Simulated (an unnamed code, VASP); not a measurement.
# Timings for SnO: PBEsol and r²SCAN

The system is a crystal of composition SnO. A relaxation of cell and atoms at the r²SCAN+rVV10 level (4 atoms, 8×8×8 k mesh) took 97 s in the unnamed code, on 2 threads of an Arm Neoverse V1.

Starting cell: 4 atoms, space group Cmcm, edges of 6.562, 6.562 and 3.362 Å, angles of 90°, 90° and 150.6°, 17.78 Å³ per atom. Relaxation of cell and atoms, computed with the unnamed code. Settings: plane waves to 500 eV with PAW; an 8×8×8 k mesh; no spin polarisation. r²SCAN+rVV10 took 97 s on 2 threads of an Arm Neoverse V1. Result: relaxed volume 18.02 Å³/atom, gap 1.60 eV.

The cell is the same as at the start above. Single point with forces, stress and fields on a grid, computed with VASP 6.6.1. Settings: plane waves to 520 eV with PAW (O, Sn_d); a 6×6×6 k mesh; no spin polarisation; PBEsol. Result: gap 1.20 eV, pressure 0.2 GPa, largest force 0.076 eV/Å.

The r²SCAN+rVV10 run was launched with `dft run input.yaml --threads 2 --pin off --max-ram 2211MiB --backend cpu --events-out ev --progress --plain --runs-dir out`.

Times are wall-clock times, each measured once on a host shared with other jobs, which makes it rough. The unnamed code was a development build of December 2026, and later builds may differ in speed. Gaps are read on the k mesh, which can miss the band edges. Results belong to these settings; their convergence is not shown here.
